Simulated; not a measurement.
# The cost of calculations on KSiH3O

KSiH3O has 6 atoms, and is taken here as neutral and with spin multiplicity 1. A run at the r²SCAN-D4/def2-SVP level (71 basis functions) finished in 1.5 s, on 2 threads of an Arm Neoverse V1. Every run below took under ten seconds.

Neighbour distances include: K–Si 2.98 Å, K–O 2.33 Å, Si–O 1.53 Å, K–H 1.97 Å. Single points, computed with an electronic-structure code. Each run used 2 threads of an Arm Neoverse V1.
- r²SCAN-D4 (def2-SVP, 71 functions; no search from other starts): 1.5 s; energy −966.11846 hartree
- HF (STO-3G, 30 functions): 0.12 s; energy −954.14101 hartree

No cost ratio is given, since the runs differ in settings.

The r²SCAN-D4/def2-SVP run was launched with `dft run input.yaml --threads 2 --pin off --max-ram 4350MiB --events-out events.jsonl --progress --plain --runs-dir runs`.

Times are wall-clock times, each measured once on a host shared with other jobs, which makes it rough. The program was a development build of December 2026, and later builds may differ in speed. Unless noted, its times include a search for a lower state from other starts. The results hold for the settings shown, and need not be converged.
